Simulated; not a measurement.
# BeS2: results and run times by method

BeS2 has 3 atoms, and is taken here as neutral and with spin multiplicity 3, which need not be its ground state. A run at the PBE0-D4/def2-TZVPD level (114 basis functions) finished in 5.5 s, on 4 threads of an Arm Neoverse V2. Every run below took under ten seconds.

Neighbour distances: Be–S 1.87 Å. Single points, run with an electronic-structure code. Settings: def2-TZVPD (114 functions); unrestricted; no search from other starts. Each one ran with 4 threads of an Arm Neoverse V2.
- PBE-D4 (started from an earlier run): 1.1 s; energy −810.78661 hartree
- r²SCAN-D4 (started from an earlier run): 4.0 s; energy −811.08935 hartree
- PBE0-D4: 5.5 s; energy −810.84711 hartree

No ratio to PBE-D4 is drawn for r²SCAN-D4 or PBE0-D4, because of different settings or a start from an earlier run.

The PBE0-D4 run was launched with `dft run in.yaml --threads 4 --pin off --events-out ev --progress --plain --max-ram 3916MiB`.

Times are wall-clock times, each measured once on a host shared with other jobs, which makes it rough. The times of the program are those of a development build of December 2026. The results hold for the settings shown, and need not be converged.
